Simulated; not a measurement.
# AlSiH3SO at 6 levels of theory: results, times and hardware

AlSiH3SO has 7 atoms, and is taken here as neutral and with spin multiplicity 1. A run at the CCSD(T)/def2-TZVPP level (199 basis functions) needed 18 s, on 2 threads of an Intel Xeon 6975P-C (Granite Rapids).

Neighbour distances include: Al–S 2.47 Å, Al–Si 2.29 Å, S–O 1.66 Å, Al–O 1.76 Å. Single points, run with an electronic-structure code. Settings: def2-TZVPP (199 functions). Each run used 2 threads of an Intel Xeon 6975P-C (Granite Rapids).

| Method | Energy (hartree) | Correlation energy (hartree) | HOMO–LUMO gap (eV) | Wall time | Notes |
| --- | --- | --- | --- | --- | --- |
| PBE-D4 | −1006.65370 | – | – | 1.5 s |  |
| r²SCAN-D4 | −1007.05871 | – | – | 3.3 s |  |
| B3LYP-D4 | −1007.24300 | – | – | 2.2 s |  |
| PBE0-D4 | −1006.72392 | – | 4.82 | 2.3 s |  |
| ωB97M-V | −1007.09154 | – | – | 6.0 s |  |
| CCSD(T) | −1005.68420 | −0.68632 | – | 18 s | 16 frozen orbitals |

With matching settings and hardware, r²SCAN-D4 took about 2.2 times as long as PBE-D4, ωB97M-V about 4.0 times and CCSD(T) about 12 times.

The CCSD(T) run was launched with `dft run in.yaml --threads 2 --pin off --events-out ev --progress --plain --max-ram 4352MiB`.

Each time is the wall time of a single run on a host shared with other jobs, which makes it rough. The times of the program are those of a development build of December 2026. Unless noted, its times include a search for a lower state from other starts. Results belong to these settings; their convergence is not shown here.
